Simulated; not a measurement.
# How long does r²SCAN take for Zn5BiO?

The system is a crystal of composition Zn5BiO. A run at the r²SCAN level (7 atoms, 12×12×4 k mesh) needed 47 s, on 1 thread of an Intel Xeon 6975P-C (Granite Rapids). Every run below took under a minute.

Cell: 7 atoms, space group P3m1, edges of 3.197, 3.197 and 13.696 Å, angles of 90°, 90° and 120°, 17.32 Å³ per atom. Single points with forces and stress, computed with an electronic-structure code. Settings: no spin polarisation. Each run used 1 thread of an Intel Xeon 6975P-C (Granite Rapids).

| Method | Basis | k mesh | Gap (eV) | Pressure (GPa) | Largest force (eV/Å) | Wall time |
| --- | --- | --- | --- | --- | --- | --- |
| PBE | PAW, 420 eV | 6×6×2 | none | 0.4 | 0.192 | 4.2 s |
| r²SCAN | PAW, 500 eV | 12×12×4 | none | −3.1 | 0.110 | 47 s |

No cost ratio is given, since the runs differ in settings.

The r²SCAN run was launched with `dft run input.yaml --threads 1 --pin off --max-ram 2560MiB --backend cpu --events-out ev --progress --plain --runs-dir out`.

Each time is the wall time of a single run on a host shared with other jobs, which makes it rough. The times of the program are those of a development build of December 2026. Results belong to these settings; their convergence is not shown here.
